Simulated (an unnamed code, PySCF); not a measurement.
# The cost of calculations on C3H5

C3H5 (SMILES [CH-]=CC) has 8 atoms, and is taken here with a charge of −1 and with spin multiplicity 1. A run at the CCSD(T)/def2-TZVPPD level (196 basis functions) needed 17 s in the unnamed code, on 2 threads of an Intel Xeon 6975P-C (Granite Rapids).

Neighbour distances: C–C 1.34 to 1.51 Å, C–H 1.10 to 1.11 Å. Single points, computed with the unnamed code. Settings: def2-TZVPPD (196 functions). Each run used 2 threads of an Intel Xeon 6975P-C (Granite Rapids).

| Method | Energy (hartree) | Correlation energy (hartree) | HOMO–LUMO gap (eV) | Wall time | Notes |
| --- | --- | --- | --- | --- | --- |
| PBE-D4 | −117.12639 | – | – | 0.95 s |  |
| r²SCAN-D4 | −117.20855 | – | – | 1.6 s |  |
| B3LYP-D4 | −117.30467 | – | – | 1.3 s |  |
| PBE0-D4 | −117.13753 | – | 3.55 | 1.2 s |  |
| ωB97M-V | −117.21986 | – | – | 3.4 s |  |
| CCSD(T) | −117.02233 | −0.57778 | – | 17 s | 3 frozen orbitals |

On like hardware and at like settings, ωB97M-V took about 2.1 times as long as r²SCAN-D4, and CCSD(T) about 10 times. The highest filled level lies above zero in at least one run, where the extra charge is then held only by the finite basis.

Another geometry was used too. Neighbour distances: C–C 1.35 to 1.51 Å, C–H 1.10 to 1.12 Å. Single points, run with PySCF 2.14.0 (with in-house routines). Settings: ma-def2-TZVP (135 functions); density fitting. Each one ran with 1 thread of an Intel Xeon Platinum 8259CL (Cascade Lake).

| Method | Energy (hartree) | HOMO–LUMO gap (eV) |
| --- | --- | --- |
| r²SCAN-D3(BJ) | −117.20797 | 2.14 |
| HF | −116.44309 | 6.82 |
| PBE0-D3(BJ) | −117.13649 | 2.93 |

No ratio to r²SCAN-D3(BJ) is drawn for PBE0-D3(BJ), since the runs differ in settings. The highest filled level lies above zero in at least one run, where the extra charge is then held only by the finite basis.

The CCSD(T)/def2-TZVPPD run was launched with `dft run in.yaml --threads 2 --pin off --events-out ev --progress --plain --max-ram 4352MiB`.

Each time is the wall time of a single run on a host shared with other jobs, which makes it rough. The times of the unnamed code are those of a development build of December 2026. Unless noted, its times include a search for a lower state from other starts. Results belong to these settings; their convergence is not shown here.
